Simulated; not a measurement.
# What HF and PBE0 cost for MgH2OBrCl

MgH2OBrCl has 6 atoms, and is taken here as neutral and with spin multiplicity 1. A geometry optimisation at the PBE0-D4/def2-SVP level (92 basis functions) needed 38 s, on 2 threads of an AMD EPYC 7B13 (Zen 3).

Neighbour distances at the start: Mg–Br 2.56 Å, Mg–Cl 2.19 Å, O–H 0.96 to 0.97 Å. No bond of normal length joins MgBrCl and H2O, which come within 2.81 Å. Geometry optimisation, computed with an electronic-structure code. Settings: def2-SVP (92 functions). PBE0-D4 took 38 s on 2 threads of an AMD EPYC 7B13 (Zen 3). Result: energy −3309.83643 hartree, dipole 5.86 D.

Neighbour distances at the start: Mg–Br 2.56 Å, Mg–Cl 2.20 Å, O–H 0.95 to 0.96 Å. No bond of normal length joins MgBrCl and H2O, which come within 2.81 Å. Geometry optimisation, computed with an electronic-structure code. Settings: def2-SVP (92 functions). HF took 32 s on 2 threads of an Arm Neoverse N1. Result: energy −3307.17313 hartree, dipole 6.41 D.

The PBE0-D4 run was launched with `dft run input.yaml --threads 2 --pin off --max-ram 3072MiB --backend cpu --events-out ev --progress --plain --runs-dir out`.

Each time is the wall time of a single run on a host shared with other jobs, which makes it rough. The program was a development build of December 2026, and later builds may differ in speed. Unless noted, its times include a search for a lower state from other starts. The results hold for the settings shown, and need not be converged.
